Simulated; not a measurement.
# CdGa2Te4: results and run times by method

The system is a crystal of composition CdGa2Te4. A relaxation of cell and atoms at the r²SCAN+rVV10 level (7 atoms, 6×6×6 k mesh) needed 5.2 min, on 4 threads of an Arm Neoverse V1.

Starting cell: 7 atoms, space group R3m, edges of 12.850 Å, angles of 18.3°, 26.14 Å³ per atom. Relaxation of cell and atoms, run with an electronic-structure code. Further output: fields on a grid. Settings: plane waves to 500 eV with PAW; a 6×6×6 k mesh; no spin polarisation. r²SCAN+rVV10 took 5.2 min on 4 threads of an Arm Neoverse V1. Result: relaxed volume 27.57 Å³/atom, no gap.

Starting cell: 7 atoms, space group R3m, edges of 14.259 Å, angles of 17.6°, 32.90 Å³ per atom. Relaxation of cell and atoms, run with an electronic-structure code. Settings: plane waves to 420 eV with PAW; a 6×6×6 k mesh; no spin polarisation. PBEsol took 85 s on 4 threads of an Arm Neoverse V1. Result: relaxed volume 26.14 Å³/atom, no gap.

The r²SCAN+rVV10 run was launched with `dft run input.yaml --threads 4 --pin off --max-ram 4608MiB --backend cpu --events-out ev --progress --plain --runs-dir out`.

Times are wall-clock times, each measured once on a host shared with other jobs, which makes it rough. The times of the program are those of a development build of December 2026. Results belong to these settings; their convergence is not shown here.
